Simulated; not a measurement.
Timings for BN: PBEsol, HSE06 and more

The system is a periodic cell of composition BN. A run at the HSE06 level (24 atoms, 1×1×1 shifted k mesh) needed 6.7 s, on one NVIDIA H100 GPU and 2 threads of an AMD EPYC 7R13 (Zen 3). Every run below took under ten seconds.

Cell: 24 atoms, space group F-43m, edges of 5.099, 5.099 and 7.649 Å, angles of 60°, 5.86 Å³ per atom. Single points with forces, populations and analysis of states, computed with an electronic-structure code. Settings: a 1×1×1 shifted k mesh; no spin polarisation; symmetry off.

Method  Basis        Gap (eV)  Largest force (eV/Å)  Wall time  Hardware                                            Notes
PBEsol  PAW, 420 eV  5.34      0.302                 1.5 s      2 threads, AMD EPYC 7R13 (Zen 3)                    also stress
r²SCAN  PAW, 500 eV  6.10      0.293                 5.0 s      2 threads, AMD EPYC 7R13 (Zen 3)
HSE06   PAW, 420 eV  7.06      0.317                 6.7 s      1 × NVIDIA H100 + 2 threads, AMD EPYC 7R13 (Zen 3)

No ratio to PBEsol is drawn for r²SCAN or HSE06, since the runs differ in hardware or settings. The gap is 1.72 eV wider with HSE06 than with PBEsol.

The HSE06 run was launched with:
    dft run in.yaml --threads 2 --pin off --max-ram 20900MiB --runs-dir r --events-out ev --progress --plain --backend cuda --devices 0, --max-vram 18GiB

Each time is the wall time of a single run on a host shared with other jobs, which makes it rough. Other jobs may have used the GPU too. The program was a development build of December 2026, and later builds may differ in speed. Gaps are read on the k mesh, which can miss the band edges. The 1×1×1 mesh is coarse, and a denser one would cost more. Results belong to these settings; their convergence is not shown here.
